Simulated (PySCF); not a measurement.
# How long does B3LYP take for C4H12AlNSi?

C4H12AlNSi has 19 atoms, and is taken here as neutral and with spin multiplicity 1. A TDDFT calculation at the B3LYP/def2-SVPD level (244 basis functions) took 79 s in PySCF, on 1 thread of an Arm Neoverse N1.

Neighbour distances include: Si–N 1.72 Å, Si–C 1.90 Å, Al–N 1.85 Å, Al–C 2.42 Å. TDDFT calculation with polarisability, run with PySCF 2.14.0 (with in-house routines). Settings: def2-SVPD (244 functions); density fitting. B3LYP (8 singlets and 3 triplets) took 79 s on 1 thread of an Arm Neoverse N1. Result: lowest singlet excitation 3.46 eV, HOMO–LUMO gap 4.37 eV.

The geometry is the same as above. NMR calculation with field gradients and a triplet excitation, computed with PySCF 2.14.0 (with in-house routines). Settings: pcSseg-1 (193 functions); density fitting. PBE0 took 58 s on 1 thread of an Arm Neoverse N1. Result: mean C shielding 91.2 ppm, mean H shielding 27.72 ppm, HOMO–LUMO gap 4.74 eV.

Times are wall-clock times, each measured once on a shared host, where other jobs can slow it. The results hold for the settings shown, and need not be converged.
